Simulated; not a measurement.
# C4H6F8O3Ru: results and run times by method

C4H6F8O3Ru has 22 atoms, and is taken here as neutral and with spin multiplicity 3, which need not be its ground state. A run at the B2PLYP/def2-TZVP level (541 basis functions) took 2.3 min, on 8 threads of an Intel Xeon Platinum 8259CL (Cascade Lake).

Neighbour distances include: Ru–F 1.95 Å, Ru–O 2.05 to 2.13 Å, Ru–C 2.05 to 2.66 Å, C–F 1.35 to 1.45 Å. Single points, computed with an electronic-structure code. Settings: def2-TZVP (541 functions); unrestricted; core potential.

| Method | Energy (hartree) | Wall time | Hardware | Notes |
| --- | --- | --- | --- | --- |
| PBE0-D4 | −1274.76034 | 40 s | 8 threads, Intel Xeon 6975P-C (Granite Rapids) |  |
| B2PLYP | −1275.09372 | 2.3 min | 8 threads, Intel Xeon Platinum 8259CL (Cascade Lake) | 15 frozen orbitals |

No ratio is drawn from the two times, since the runs differ in hardware.

The B2PLYP run was launched with `dft run input.yaml --threads 8 --pin off --max-ram 27840MiB --events-out events.jsonl --progress --plain --runs-dir runs`.

Times are wall-clock times, each measured once on a host shared with other jobs, which makes it rough. The times of the program are those of a development build of December 2026. Unless noted, its times include a search for a lower state from other starts. The results hold for the settings shown, and need not be converged.
